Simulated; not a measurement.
# MgCu2O3: results and run times by method

The system is a crystal of composition MgCu2O3. A relaxation of cell and atoms at the r²SCAN level (12 atoms, 6×3×7 k mesh) finished in 78 s, on 4 threads of an Arm Neoverse V1. Every run below took under ten minutes.

Starting cell: 12 atoms, space group Pmmn, edges of 4.000, 9.350 and 3.190 Å, angles of 90°, 9.94 Å³ per atom. Relaxations of cell and atoms, run with an electronic-structure code.

| Method | Basis | k mesh | Relaxed volume (Å³/atom) | Gap (eV) | Net moment (μB) | Wall time | Hardware | Notes |
| --- | --- | --- | --- | --- | --- | --- | --- | --- |
| PBE | PAW, 420 eV | 4×2×6 | 10.52 | none | 2.03 | 6.4 min | 1 thread, Arm Neoverse V1 | spin-polarised; also populations |
| r²SCAN | PAW (an earlier set), 500 eV | 6×3×7 | 9.96 | none | – | 78 s | 4 threads, Arm Neoverse V1 | no spin polarisation |

No ratio is drawn from the two times, since the runs differ in hardware and settings.

The r²SCAN run was launched with `dft run input.yaml --threads 4 --pin off --max-ram 10240MiB --backend cpu --events-out ev --progress --plain --runs-dir out`.

Each time is the wall time of a single run on a shared host, where other jobs can slow it. The times of the program are those of a development build of December 2026. The results hold for the settings shown, and need not be converged.
